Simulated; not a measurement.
# The cost of calculations on CH5BSeSi

CH5BSeSi (SMILES BC1[SiH2][Se]1) has 9 atoms, and is taken here as neutral and with spin multiplicity 1. A run at the CCSD(T)/def2-TZVPP level (222 basis functions) took 85 s, on 4 threads of an Arm Neoverse V1. Every run below took under five minutes.

Neighbour distances include: Si–Se 2.20 Å, C–Se 2.02 Å, Si–C 1.88 Å, B–C 1.51 Å. Single points, computed with an electronic-structure code. Hardware for each run: 4 threads of an Arm Neoverse V1.

| Method | Basis | Energy (hartree) | Correlation energy (hartree) | HOMO–LUMO gap (eV) | Dipole (D) | Wall time | Notes |
| --- | --- | --- | --- | --- | --- | --- | --- |
| PBE-D4 | def2-TZVPP (222 functions) | −2756.42113 | – | 3.41 | 1.54 | 2.3 s | also forces |
| r²SCAN-D4 | def2-TZVPP (222 functions) | −2756.94785 | – | 3.93 | 1.61 | 4.5 s | also forces |
| B3LYP-D4 | def2-TZVPP (222 functions) | −2757.10294 | – | 5.02 | 1.63 | 4.0 s | also forces |
| PBE0-D4 | def2-TZVPP (222 functions) | −2756.54023 | – | 5.47 | – | 2.7 s |  |
| ωB97X-V | def2-TZVPP (222 functions) | −2756.74198 | – | 9.88 | – | 6.5 s |  |
| B2PLYP | def2-TZVPP (222 functions) | −2756.45999 | – | – | – | 4.8 s | 16 frozen orbitals |
| MP2 | def2-QZVPP (423 functions) | −2755.30680 | −0.99083 | – | – | 19 s | 16 frozen orbitals |
| CCSD(T) | def2-TZVPP (222 functions) | −2754.98453 | −0.72764 | – | – | 85 s | 16 frozen orbitals |

On like hardware and at like settings, r²SCAN-D4/def2-TZVPP took about 2.0 times as long as PBE-D4/def2-TZVPP, and B3LYP-D4/def2-TZVPP about 1.8 times. No ratio to PBE-D4/def2-TZVPP is drawn for the other higher levels, since the runs differ in settings.

The CCSD(T)/def2-TZVPP run was launched with `dft run in.yaml --threads 4 --pin off --events-out ev --progress --plain --max-ram 10444MiB`.

Each time is the wall time of a single run on a host shared with other jobs, which makes it rough. The program was a development build of December 2026, and later builds may differ in speed. Unless noted, its times include a search for a lower state from other starts. Results belong to these settings; their convergence is not shown here.
